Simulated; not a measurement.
# CH3NO at 3 levels of theory: results, times and hardware

CH3NO (SMILES [NH2+]=[C-]O) has 6 atoms, and is taken here as neutral and with spin multiplicity 1. A run at the CCSD(T)/def2-TZVPP level (135 basis functions) took 9.6 s, on 2 threads of an Intel Xeon Platinum 8259CL (Cascade Lake). Every run below took under ten seconds.

Neighbour distances: C–O 1.37 Å, C–N 1.32 Å, O–H 0.96 Å, N–H 1.00 to 1.02 Å. Single points, computed with an electronic-structure code. Hardware for each run: 2 threads of an Intel Xeon Platinum 8259CL (Cascade Lake).

| Method | Basis | Energy (hartree) | Wall time | Notes |
| --- | --- | --- | --- | --- |
| r²SCAN-D4 | def2-SVP (57 functions) | −169.61003 | 0.71 s | no search from other starts |
| HF | STO-3G (18 functions) | −166.64823 | 0.10 s |  |

No ratio is drawn from the two times, since the runs differ in settings.

Another geometry was used too. Neighbour distances: C–O 1.35 Å, C–N 1.32 Å, O–H 0.96 Å, N–H 1.00 to 1.02 Å. Single point, computed with an electronic-structure code. Settings: def2-TZVPP (135 functions). CCSD(T) (3 frozen orbitals) took 9.6 s on 2 threads of an Intel Xeon Platinum 8259CL (Cascade Lake). Result: energy −169.59007 hartree, correlation energy −0.63488 hartree.

The CCSD(T)/def2-TZVPP run was launched with `dft run input.yaml --threads 2 --pin off --max-ram 4350MiB --events-out events.jsonl --progress --plain --runs-dir runs`.

Times are wall-clock times, each measured once on a host shared with other jobs, which makes it rough. The times of the program are those of a development build of December 2026. Unless noted, its times include a search for a lower state from other starts. The results hold for the settings shown, and need not be converged.
